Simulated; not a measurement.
# What HF and r²SCAN cost for GaAlGeHO

GaAlGeHO (SMILES [O-][Ga]1[AlH][Ge]1) has 5 atoms, and is taken here with a charge of −1 and with spin multiplicity 3, which need not be its ground state. A run at the r²SCAN-D4/def2-SVPD level (131 basis functions) finished in 13 s, on 2 threads of an Arm Neoverse N1. Every run below took under a minute.

Neighbour distances include: Ga–Ge 2.46 Å, Al–Ge 2.48 Å, Ga–Al 2.82 Å, Ga–O 1.64 Å. Single points, computed with an electronic-structure code. Settings: unrestricted. Each run used 2 threads of an Arm Neoverse N1.
- r²SCAN-D4 (def2-SVPD, 131 functions; no search from other starts): 13 s; energy −4319.43668 hartree
- HF (STO-3G, 51 functions): 49 s; energy −4265.93828 hartree

No ratio is drawn from the two times, since the runs differ in settings. ⟨S²⟩ of the unrestricted determinant reaches 3.50, against 2.00 for a pure spin state.

The r²SCAN-D4/def2-SVPD run was launched with `dft run input.yaml --threads 2 --pin off --max-ram 4350MiB --events-out events.jsonl --progress --plain --runs-dir runs`.

Times are wall-clock times, each measured once on a host shared with other jobs, which makes it rough. The times of the program are those of a development build of December 2026. Unless noted, its times include a search for a lower state from other starts. Results belong to these settings; their convergence is not shown here.
